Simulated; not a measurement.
# How long does r²SCAN take for C6H7FN2?

C6H7FN2 (SMILES Fc1ccn(C2CC2)n1) has 16 atoms, and is taken here as neutral and with spin multiplicity 1. A run at the r²SCAN-D4/def2-SVP level (161 basis functions) took 1.6 s, on 4 threads of an AMD EPYC 9R14 (Zen 4).

Neighbour distances include: C–F 1.33 Å, N–N 1.33 Å, C–N 1.32 to 1.42 Å, C–C 1.38 to 1.50 Å. Single points, computed with an electronic-structure code. Each one ran with 4 threads of an AMD EPYC 9R14 (Zen 4).
- r²SCAN-D4 (def2-SVP, 161 functions; no search from other starts): 1.6 s; energy −441.57558 hartree
- HF (STO-3G, 52 functions): 0.24 s; energy −433.95734 hartree

No ratio is drawn from the two times, since the runs differ in settings.

The r²SCAN-D4/def2-SVP run was launched with `dft run input.yaml --threads 4 --pin off --max-ram 7830MiB --events-out events.jsonl --progress --plain --runs-dir runs`.

Each time is the wall time of a single run on a host shared with other jobs, which makes it rough. The times of the program are those of a development build of December 2026. Unless noted, its times include a search for a lower state from other starts. Results belong to these settings; their convergence is not shown here.
